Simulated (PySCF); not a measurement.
# How long does PBE0 take for C5H14AlN?

C5H14AlN (SMILES C[CH2][AlH-]([NH3+])[CH]1CC1) has 21 atoms, and is taken here as neutral and with spin multiplicity 1. A TDDFT calculation at the PBE0/def2-SVPD level (256 basis functions) needed 82 s in PySCF, on 1 thread of an Arm Neoverse N1. Every run below took under five minutes.

Neighbour distances include: Al–N 2.08 Å, Al–C 1.99 to 2.01 Å, C–C 1.49 to 1.54 Å, Al–H 1.57 Å. TDDFT calculations with polarisability, run with PySCF 2.14.0 (with in-house routines). Settings: density fitting.

| Method | Basis | Lowest singlet excitation (eV) | HOMO–LUMO gap (eV) | Wall time | Hardware | Notes |
| --- | --- | --- | --- | --- | --- | --- |
| OPBE | cc-pVDZ (172 functions) | 4.93 | 4.92 | 42 s | 1 thread, Arm Neoverse V1 | 6 singlets and 5 triplets |
| PBE0 | def2-SVPD (256 functions) | 5.08 | 6.04 | 82 s | 1 thread, Arm Neoverse N1 | 6 singlets and 2 triplets |

No cost ratio is given, since the runs differ in hardware and settings.

Times are wall-clock times, each measured once on a host shared with other jobs, which makes it rough. Results belong to these settings; their convergence is not shown here.
